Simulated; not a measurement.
# Timings for KNaBr: PBE and PBE0

KNaBr has 3 atoms, and is taken here with a charge of +1 and with spin multiplicity 1. A run at the PBE0-D4/def2-SVPD level (86 basis functions) finished in 4.0 s, on 1 thread of an Arm Neoverse V2.

No bond of normal length joins K, Br and Na, which come within 4.31 Å. Single points with forces, computed with an electronic-structure code. Each one ran with 1 thread of an Arm Neoverse V2.

| Method | Basis | Energy (hartree) | Wall time |
| --- | --- | --- | --- |
| PBE-D4 | def2-TZVPD (128 functions) | −3335.52582 | 4.7 s |
| PBE0-D4 | def2-SVPD (86 functions) | −3335.23953 | 4.0 s |

No ratio is drawn from the two times, since the runs differ in settings.

The PBE0-D4/def2-SVPD run was launched with `dft run input.yaml --threads 1 --pin off --max-ram 2560MiB --backend cpu --events-out ev --progress --plain --runs-dir out`.

Each time is the wall time of a single run on a shared host, where other jobs can slow it. The program was a development build of December 2026, and later builds may differ in speed. Unless noted, its times include a search for a lower state from other starts. Results belong to these settings; their convergence is not shown here.
